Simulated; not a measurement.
# How long does r²SCAN take for Al2Sn2H6?

Al2Sn2H6 has 10 atoms, and is taken here as neutral and with spin multiplicity 1. A run at the r²SCAN-D4/def2-SVP level (118 basis functions) finished in 3.3 s, on 2 threads of an Arm Neoverse V1.

Neighbour distances: Al–Sn 2.68 to 3.07 Å. No bond of normal length joins its 7 pieces, which come within 2.02 Å. Single points, run with an electronic-structure code. Hardware for each run: 2 threads of an Arm Neoverse V1.
- r²SCAN-D4 (def2-SVP, 118 functions; no search from other starts; core potential): 3.3 s; energy −916.74893 hartree
- HF (STO-3G, 78 functions): 3.0 s; energy −12407.38518 hartree

No ratio is drawn from the two times, since the runs differ in settings.

The r²SCAN-D4/def2-SVP run was launched with `dft run input.yaml --threads 2 --pin off --max-ram 4350MiB --events-out events.jsonl --progress --plain --runs-dir runs`.

Times are wall-clock times, each measured once on a shared host, where other jobs can slow it. The times of the program are those of a development build of December 2026. Unless noted, its times include a search for a lower state from other starts. The results hold for the settings shown, and need not be converged.
